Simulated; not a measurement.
# CH8Al2Si: results and run times by method

CH8Al2Si has 12 atoms, and is taken here as neutral and with spin multiplicity 1. A run at the CCSD(T)/def2-SVP level (108 basis functions) needed 4.2 s, on 2 threads of an Intel Xeon 6975P-C (Granite Rapids). Every run below took under ten seconds.

Neighbour distances include: Al–Al 2.34 Å, Si–C 1.86 Å, Al–C 1.98 Å, Si–H 1.50 Å. Single points, computed with an electronic-structure code. Hardware for each run: 2 threads of an Intel Xeon 6975P-C (Granite Rapids).
- MP2 (def2-TZVPP, 269 functions; 16 frozen orbitals): 4.8 s; energy −815.79461 hartree, correlation energy −0.48238 hartree
- CCSD(T) (def2-SVP, 108 functions; 16 frozen orbitals): 4.2 s; energy −815.46213 hartree, correlation energy −0.46582 hartree

No cost ratio is given, since the runs differ in settings.

The CCSD(T)/def2-SVP run was launched with `dft run input.yaml --threads 2 --pin off --max-ram 4350MiB --events-out events.jsonl --progress --plain --runs-dir runs`.

Each time is the wall time of a single run on a host shared with other jobs, which makes it rough. The program was a development build of December 2026, and later builds may differ in speed. Unless noted, its times include a search for a lower state from other starts. Results belong to these settings; their convergence is not shown here.
